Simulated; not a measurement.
# CHBrCl2: results and run times by method

CHBrCl2 (SMILES Cl[CH-][Br+]Cl) has 5 atoms, and is taken here as neutral and with spin multiplicity 1. A run at the CCSD(T)/def2-TZVP level (159 basis functions) finished in 74 s, on 2 threads of an Arm Neoverse V1. Every run below took under five minutes.

Neighbour distances: Br–Cl 2.48 Å, C–Br 1.79 Å, C–Cl 1.70 Å, C–H 1.08 Å. Single points, run with an electronic-structure code. Each one ran with 2 threads of an Arm Neoverse V1.
- r²SCAN-D4 (def2-SVP, 87 functions; no search from other starts): 1.5 s; energy −3532.44775 hartree
- HF (STO-3G, 42 functions): 0.24 s; energy −3491.61134 hartree

No ratio is drawn from the two times, since the runs differ in settings.

Another geometry was used too. Neighbour distances: Br–Cl 2.53 Å, C–Br 1.79 Å, C–Cl 1.70 Å, C–H 1.09 Å. Single point, computed with an electronic-structure code. Settings: def2-TZVP (159 functions). CCSD(T) (20 frozen orbitals) took 74 s on 2 threads of an Arm Neoverse V1. Result: energy −3530.68263 hartree, correlation energy −0.92344 hartree.

The CCSD(T)/def2-TZVP run was launched with `dft run input.yaml --threads 2 --pin off --max-ram 4350MiB --events-out events.jsonl --progress --plain --runs-dir runs`.

Each time is the wall time of a single run on a host shared with other jobs, which makes it rough. The program was a development build of December 2026, and later builds may differ in speed. Unless noted, its times include a search for a lower state from other starts. Results belong to these settings; their convergence is not shown here.
